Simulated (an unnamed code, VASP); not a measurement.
# The cost of calculations on B8As8

The system is an interface cell of composition B8As8. A run at the HSE06 level (16 atoms, 6×6×1 k mesh) needed 21 s in the unnamed code, on 4 threads of an AMD EPYC 9R45 (Zen 5).

Cell: 16 atoms, edges of 3.401, 3.401 and 22.249 Å, angles of 90°, 90° and 120°. Single points, run with the unnamed code. Settings: plane waves to 420 eV with PAW (an earlier set); no spin polarisation. Each one ran with 4 threads of an AMD EPYC 9R45 (Zen 5).

| Method | k mesh | Gap (eV) | Largest force (eV/Å) | Wall time | Notes |
| --- | --- | --- | --- | --- | --- |
| PBE-D3(BJ) | 9×9×2 | 1.30 | 0.006 | 4.4 s | also forces |
| HSE06 | 6×6×1 | 2.00 | – | 21 s | also fields on a grid |

No cost ratio is given, since the runs differ in settings.

Another structure of this composition, at the start: 16 atoms, edges of 3.375, 3.375 and 22.046 Å, angles of 90°, 90° and 120°. Relaxation of the atoms and part of the cell, computed with the unnamed code. Settings: plane waves to 500 eV with PAW (an earlier set); an 8×8×2 k mesh; no spin polarisation. r²SCAN+rVV10 took 2.2 min on 4 threads of an AMD EPYC 7R43 (Zen 3). Result: gap 1.37 eV.

Cell: 16 atoms, edges of 3.401, 3.401 and 22.249 Å, angles of 90°, 90° and 120°. Single point with forces and stress, computed with VASP 6.6.1. Settings: plane waves to 420 eV with PAW (As, B); a 6×6×1 k mesh; no spin polarisation; HSE06 (PRECFOCK = Fast). Result: gap 2.00 eV, largest force 0.014 eV/Å.

The HSE06 (unnamed code) run was launched with `dft run input.yaml --threads 4 --pin off --max-ram 10240MiB --backend cpu --events-out ev --progress --plain --runs-dir out`.

Times are wall-clock times, each measured once on a host shared with other jobs, which makes it rough. The times of the unnamed code are those of a development build of December 2026. Gaps lie between the cell's highest filled and lowest empty level on the k mesh. The results hold for the settings shown, and need not be converged.
